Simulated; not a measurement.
# Timings for Si2H4OF: HF and r²SCAN

Si2H4OF (SMILES [O][SiH2][SiH2]F) has 8 atoms, and is taken here as neutral and with spin multiplicity 2. A run at the r²SCAN-D4/def2-SVP level (84 basis functions) needed 2.2 s, on 1 thread of an Intel Xeon 6975P-C (Granite Rapids). Every run below took under ten seconds.

Neighbour distances: Si–Si 2.47 Å, Si–F 1.60 Å, Si–O 1.52 Å, Si–H 1.44 to 1.47 Å. Single points, computed with an electronic-structure code. Settings: unrestricted. Each run used 1 thread of an Intel Xeon 6975P-C (Granite Rapids).

| Method | Basis | Energy (hartree) | Wall time | Notes |
| --- | --- | --- | --- | --- |
| r²SCAN-D4 | def2-SVP (84 functions) | −755.99024 | 2.2 s | no search from other starts |
| HF | STO-3G (32 functions) | −745.36491 | 0.34 s |  |

No cost ratio is given, since the runs differ in settings.

The r²SCAN-D4/def2-SVP run was launched with `dft run input.yaml --threads 1 --pin off --max-ram 2610MiB --events-out events.jsonl --progress --plain --runs-dir runs`.

Each time is the wall time of a single run on a shared host, where other jobs can slow it. The times of the program are those of a development build of December 2026. Unless noted, its times include a search for a lower state from other starts. Results belong to these settings; their convergence is not shown here.
